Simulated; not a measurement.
# The cost of calculations on InGeSiHCl

InGeSiHCl (SMILES [SiH][Ge]1<-[Cl][In]1) has 5 atoms, and is taken here as neutral and with spin multiplicity 2. A run at the r²SCAN-D4/def2-SVP level (99 basis functions) took 2.7 s, on 2 threads of an Intel Xeon 6975P-C (Granite Rapids). Every run below took under ten seconds.

Neighbour distances include: In–Ge 2.88 Å, In–Cl 2.67 Å, Ge–Cl 2.45 Å, Ge–Si 2.42 Å. Single points, run with an electronic-structure code. Settings: unrestricted. Each run used 2 threads of an Intel Xeon 6975P-C (Granite Rapids).
- r²SCAN-D4 (def2-SVP, 99 functions; no search from other starts; core potential): 2.7 s; energy −3016.95054 hartree
- HF (STO-3G, 64 functions): 3.9 s; energy −8475.33233 hartree

No cost ratio is given, since the runs differ in settings. ⟨S²⟩ of the unrestricted determinant reaches 1.21, against 0.75 for a pure spin state.

The r²SCAN-D4/def2-SVP run was launched with `dft run input.yaml --threads 2 --pin off --max-ram 4350MiB --events-out events.jsonl --progress --plain --runs-dir runs`.

Each time is the wall time of a single run on a shared host, where other jobs can slow it. The program was a development build of December 2026, and later builds may differ in speed. Unless noted, its times include a search for a lower state from other starts. Results belong to these settings; their convergence is not shown here.
